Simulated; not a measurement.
# SiH4SF2 at 12 levels of theory: results, times and hardware

SiH4SF2 has 8 atoms, and is taken here as neutral and with spin multiplicity 1. A run at the CCSD(T)/def2-TZVPP level (202 basis functions) needed 44 s, on 4 threads of an Arm Neoverse V1.

Neighbour distances include: Si–S 2.10 Å, Si–F 1.58 to 1.59 Å, S–H 1.35 Å, Si–H 1.47 Å. No bond of normal length joins SiH2SF2 and H2, which come within 2.71 Å. The geometry need not be a minimum. Single points, run with an electronic-structure code. Hardware for each run: 4 threads of an Arm Neoverse V1.

| Method | Basis | Energy (hartree) | Correlation energy (hartree) | HOMO–LUMO gap (eV) | Wall time | Notes |
| --- | --- | --- | --- | --- | --- | --- |
| LDA | def2-TZVPP (202 functions) | −886.18713 | – | – | 0.75 s |  |
| PBE-D4 | def2-TZVPP (202 functions) | −889.51225 | – | – | 1.1 s |  |
| B97M-V | def2-TZVPP (202 functions) | −889.78125 | – | – | 6.0 s |  |
| r²SCAN-D4 | def2-TZVPP (202 functions) | −889.89529 | – | – | 2.5 s |  |
| HF | STO-3G (32 functions) | −877.19086 | – | – | 0.10 s |  |
| B3LYP-D4 | def2-TZVPP (202 functions) | −890.08196 | – | – | 1.6 s |  |
| PBE0-D4 | def2-TZVPP (202 functions) | −889.57552 | – | 8.20 | 1.7 s |  |
| ωB97M-V | def2-TZVPP (202 functions) | −889.92893 | – | – | 5.5 s |  |
| PBE-QIDH | def2-TZVPP (202 functions) | −889.38496 | – | – | 2.9 s | 12 frozen orbitals |
| MP2 | def2-QZVPP (374 functions) | −888.86237 | −0.90183 | – | 9.0 s | 12 frozen orbitals |
| RPA@PBE | def2-TZVPP (202 functions) | −889.19667 | −1.32428 | – | 2.8 s | 12 frozen orbitals |
| CCSD(T) | def2-TZVPP (202 functions) | −888.81568 | −0.88638 | – | 44 s | 12 frozen orbitals |

With matching settings and hardware, PBE-QIDH/def2-TZVPP took about 2.5 times as long as PBE-D4/def2-TZVPP, RPA@PBE/def2-TZVPP about 2.4 times and CCSD(T)/def2-TZVPP about 38 times. No ratio to PBE-D4/def2-TZVPP is drawn for MP2/def2-QZVPP, since the runs differ in settings.

The CCSD(T)/def2-TZVPP run was launched with `dft run in.yaml --threads 4 --pin off --events-out ev --progress --plain --max-ram 9574MiB`.

Each time is the wall time of a single run on a shared host, where other jobs can slow it. The times of the program are those of a development build of December 2026. Unless noted, its times include a search for a lower state from other starts. The results hold for the settings shown, and need not be converged.
